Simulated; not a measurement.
# How long does PBE0 take for WNH3O3?

WNH3O3 has 8 atoms, and is taken here as neutral and with spin multiplicity 3, which need not be its ground state. A run at the PBE0-D4/def2-TZVP level (182 basis functions) needed 11 s, on 4 threads of an Arm Neoverse V2. Every run below took under a minute.

Neighbour distances: W–O 1.90 Å, W–N 1.68 Å, O–H 0.97 Å. Single points, computed with an electronic-structure code. Settings: unrestricted; core potential. Each one ran with 4 threads of an Arm Neoverse V2.

| Method | Basis | Energy (hartree) | Wall time | Notes |
| --- | --- | --- | --- | --- |
| PBE-D4 | def2-TZVP (182 functions) | −349.19516 | 6.5 s | no search from other starts; started from an earlier run |
| r²SCAN-D4 | def2-TZVP (182 functions) | −349.34353 | 16 s | no search from other starts; started from an earlier run |
| B3LYP-D3(BJ)-ATM | def2-SVP (103 functions) | −349.10194 | 16 s |  |
| PBE0-D4 | def2-TZVP (182 functions) | −349.12383 | 11 s | no search from other starts |

No ratio to PBE-D4/def2-TZVP is drawn for r²SCAN-D4/def2-TZVP, B3LYP-D3(BJ)-ATM/def2-SVP or PBE0-D4/def2-TZVP, because of different settings or a start from an earlier run.

The PBE0-D4/def2-TZVP run was launched with `dft run in.yaml --threads 4 --pin off --events-out ev --progress --plain --max-ram 3916MiB`.

Each time is the wall time of a single run on a shared host, where other jobs can slow it. The times of the program are those of a development build of December 2026. Unless noted, its times include a search for a lower state from other starts. The results hold for the settings shown, and need not be converged.
